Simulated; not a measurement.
Timings for CH2B2OS: PBE, CCSD(T) and more

CH2B2OS (SMILES B#CBSO) has 7 atoms, and is taken here as neutral and with spin multiplicity 1. A run at the CCSD(T)/def2-TZVPP level (194 basis functions) took 2.7 min, on 2 threads of an Intel Xeon Platinum 8259CL (Cascade Lake). Every run below took under five minutes.

Neighbour distances include: S–O 1.63 Å, B–S 1.78 Å, B–C 1.40 to 1.47 Å, O–H 0.98 Å. Single points, run with an electronic-structure code. Settings: def2-TZVPP (194 functions). Hardware for each run: 2 threads of an Intel Xeon Platinum 8259CL (Cascade Lake).

Method     Energy (hartree)  Correlation energy (hartree)  HOMO–LUMO gap (eV)  Wall time  Notes
PBE-D4     −561.92479        –                             –                   6.0 s
r²SCAN-D4  −562.16710        –                             –                   9.5 s
B3LYP-D4   −562.31884        –                             –                   8.5 s
PBE0-D4    −561.94373        –                             1.53                6.5 s
ωB97M-V    −562.19817        –                             –                   28 s
CCSD(T)    −561.46768        −0.83865                      –                   2.7 min    9 frozen orbitals

On like hardware and at like settings, r²SCAN-D4 took about 1.6 times as long as PBE-D4, ωB97M-V about 4.7 times and CCSD(T) about 27 times. The T1 diagnostic reaches 0.084, so coupled cluster is less dependable here than usual.

The CCSD(T) run was launched with:
    dft run in.yaml --threads 2 --pin off --events-out ev --progress --plain --max-ram 4352MiB

Times are wall-clock times, each measured once on a shared host, where other jobs can slow it. The program was a development build of December 2026, and later builds may differ in speed. Unless noted, its times include a search for a lower state from other starts. Results belong to these settings; their convergence is not shown here.
